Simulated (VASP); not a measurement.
# ReAu: results and run times by method

The system is a crystal of composition ReAu. A run at the r²SCAN level (2 atoms, 10×10×10 k mesh) took 79 s in VASP, with 1 MPI rank on an Intel Xeon. Every run below took under five minutes.

Starting cell: 2 atoms, space group Pm-3m, edges of 3.229 Å, angles of 90°, 16.83 Å³ per atom. Relaxation of cell and atoms, run with VASP 6.6.1. Settings: plane waves to 600 eV with PAW (Au, Re); a 6×6×6 k mesh; no spin polarisation. PBE took 25 s with 1 MPI rank on an Intel Xeon Platinum 8481C (Sapphire Rapids). Result: relaxed volume 16.10 Å³/atom, no gap.

Another cell: 2 atoms, space group Pm-3m, edges of 3.292 Å, angles of 90°, 17.83 Å³ per atom. Single point, run with VASP 6.6.1. Settings: plane waves to 660 eV with PAW (Au, Re); a 10×10×10 k mesh; no spin polarisation. r²SCAN took 79 s with 1 MPI rank on an Intel Xeon. Result: no gap, pressure −24.4 GPa.

The time of r²SCAN includes a first step with PBE, which took 19 s.

Each step of the r²SCAN run was launched with `mpirun -np 1 vasp_std > vasp.out`.

Times are wall-clock times, each measured once on a shared host, where other jobs can slow it. Results belong to these settings; their convergence is not shown here.
